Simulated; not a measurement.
# C3H2FMg: results and run times by method

C3H2FMg has 7 atoms, and is taken here with a charge of −1 and with spin multiplicity 1. A run at the r²SCAN-D4/def2-SVPD level (120 basis functions) needed 0.72 s, on 2 threads of an AMD EPYC 9B45 (Zen 5). Every run below took under ten seconds.

Neighbour distances include: Mg–F 1.78 Å, Mg–C 2.14 to 2.15 Å, C–C 1.37 to 1.49 Å, Mg–H 1.60 Å. Single points, run with an electronic-structure code. Each run used 2 threads of an AMD EPYC 9B45 (Zen 5).
- r²SCAN-D4 (def2-SVPD, 120 functions; no search from other starts): 0.72 s; energy −415.02608 hartree
- HF (STO-3G, 31 functions): 0.08 s; energy −408.22127 hartree

No cost ratio is given, since the runs differ in settings.

The r²SCAN-D4/def2-SVPD run was launched with `dft run input.yaml --threads 2 --pin off --max-ram 4350MiB --events-out events.jsonl --progress --plain --runs-dir runs`.

Times are wall-clock times, each measured once on a host shared with other jobs, which makes it rough. The program was a development build of December 2026, and later builds may differ in speed. Unless noted, its times include a search for a lower state from other starts. Results belong to these settings; their convergence is not shown here.
